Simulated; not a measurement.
The cost of calculations on BeTi34O72

The system is a supercell of composition BeTi34O72 with a charge of −4 per cell. A run at the HSE06 level (107 atoms, 1×1×1 k mesh) needed 15 s, on one NVIDIA H100 GPU and 4 threads of an AMD EPYC 7R13 (Zen 3). Every run below took under a minute.

Cell: 107 atoms, edges of 11.396, 11.396 and 11.091 Å, angles of 110°, 110° and 90°, 11.78 Å³ per atom. Single points with forces, computed with an electronic-structure code. Settings: no spin polarisation. Each run used one NVIDIA H100 GPU and 4 threads of an AMD EPYC 7R13 (Zen 3).

Method  Basis                         k mesh         Gap (eV)  Largest force (eV/Å)  Wall time
PBE     PAW (an earlier set), 420 eV  1×1×1 shifted  1.98      0.167                 2.5 s
r²SCAN  PAW (an earlier set), 500 eV  1×1×1          2.13      0.302                 3.2 s
HSE06   PAW (an earlier set), 420 eV  1×1×1          3.40      1.028                 15 s

No ratio to PBE is drawn for r²SCAN or HSE06, since the runs differ in settings.

Each time is the wall time of a single run on a host shared with other jobs, which makes it rough. Other jobs may have used the GPU too. The times of the program are those of a development build of December 2026. Gaps lie between the cell's highest filled and lowest empty level on the k mesh. The results hold for the settings shown, and need not be converged.
